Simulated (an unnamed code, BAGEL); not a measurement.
# GaNH3OCl at 2 levels of theory: results, times and hardware

GaNH3OCl has 7 atoms, and is taken here with a charge of +1 and with spin multiplicity 2. A run at the PBE0/def2-TZVPD level (204 basis functions) finished in 18 s in the unnamed code, on 2 threads of an Intel Xeon Platinum 8488C (Sapphire Rapids). Every run below took under a minute.

Neighbour distances include: Ga–Cl 2.14 Å, Ga–O 1.78 Å, Ga–N 1.80 Å, O–H 0.97 Å. Single point, computed with the unnamed code. Settings: def2-TZVPD (204 functions); unrestricted. PBE0 took 18 s on 2 threads of an Intel Xeon Platinum 8488C (Sapphire Rapids). Result: energy −2516.10186 hartree.

Another geometry was used too. Neighbour distances include: Ga–Cl 2.09 Å, Ga–O 1.74 Å, Ga–N 1.83 Å, O–H 0.96 Å. Single point, computed with BAGEL 1.2.2. Settings: 6-31G* (84 functions); unrestricted; density fitting with qzvpp-jkfit. HF took 6.0 s on 1 thread of an Arm Neoverse V1. Result: energy −2513.27603 hartree.

The PBE0/def2-TZVPD run was launched with `dft run input.yaml --threads 2 --pin off --max-ram 4350MiB --events-out events.jsonl --progress --plain --runs-dir runs`.

Each time is the wall time of a single run on a host shared with other jobs, which makes it rough. The times of the unnamed code are those of a development build of December 2026. Unless noted, its times include a search for a lower state from other starts. Results belong to these settings; their convergence is not shown here.
